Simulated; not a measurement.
# Cs4Pb4Br3Cl9 at 2 levels of theory: results, times and hardware

The system is a periodic cell of composition Cs4Pb4Br3Cl9. A run at the HSE06 level (40 atoms, 1×1×1 shifted k mesh) needed 39 s, on one NVIDIA H100 GPU and 2 threads of an AMD EPYC 7R13 (Zen 3).

Cell: 40 atoms, space group P1, edges of 11.234 Å, angles of 90°, 35.44 Å³ per atom. Single point with forces, populations and analysis of states, run with an electronic-structure code. Settings: plane waves to 420 eV with PAW; a 1×1×1 shifted k mesh; no spin polarisation; symmetry off. HSE06 took 39 s on one NVIDIA H100 GPU and 2 threads of an AMD EPYC 7R13 (Zen 3). Result: gap 4.23 eV, largest force 0.046 eV/Å.

Starting cell: 40 atoms, edges of 11.367 Å, angles of 90°, 36.71 Å³ per atom. Relaxation of the atoms and part of the cell, computed with an electronic-structure code. Further output: populations. Settings: plane waves to 420 eV with PAW; a 1×1×1 shifted k mesh; no spin polarisation; symmetry off. PBEsol took 56 s on one NVIDIA H100 GPU and 2 threads of an AMD EPYC 7R13 (Zen 3). Result: relaxed volume 35.44 Å³/atom, gap 3.30 eV.

The HSE06 run was launched with `dft run in.yaml --threads 2 --pin off --max-ram 30400MiB --runs-dir r --events-out ev --progress --plain --backend cuda --devices 0, --max-vram 18GiB`.

Each time is the wall time of a single run on a host shared with other jobs, which makes it rough. Other jobs may have used the GPU too. The times of the program are those of a development build of December 2026. Gaps are read on the k mesh, which can miss the band edges. The results hold for the settings shown, and need not be converged.
